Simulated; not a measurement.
# What HF and r²SCAN cost for CH4AlMg

CH4AlMg (SMILES [CH2][Al+][MgH2-]) has 7 atoms, and is taken here as neutral and with spin multiplicity 2. A run at the r²SCAN-D4/def2-SVP level (70 basis functions) needed 5.1 s, on 1 thread of an Arm Neoverse V1.

Neighbour distances: Mg–Al 2.65 Å, Al–C 1.91 Å, Mg–H 1.65 to 1.66 Å, C–H 1.10 Å. Single points, computed with an electronic-structure code. Settings: unrestricted. Hardware for each run: 1 thread of an Arm Neoverse V1.
- r²SCAN-D4 (def2-SVP, 70 functions; no search from other starts): 5.1 s; energy −482.61162 hartree
- HF (STO-3G, 27 functions): 0.20 s; energy −475.70459 hartree

No cost ratio is given, since the runs differ in settings.

The r²SCAN-D4/def2-SVP run was launched with `dft run input.yaml --threads 1 --pin off --max-ram 2610MiB --events-out events.jsonl --progress --plain --runs-dir runs`.

Each time is the wall time of a single run on a shared host, where other jobs can slow it. The times of the program are those of a development build of December 2026. Unless noted, its times include a search for a lower state from other starts. The results hold for the settings shown, and need not be converged.
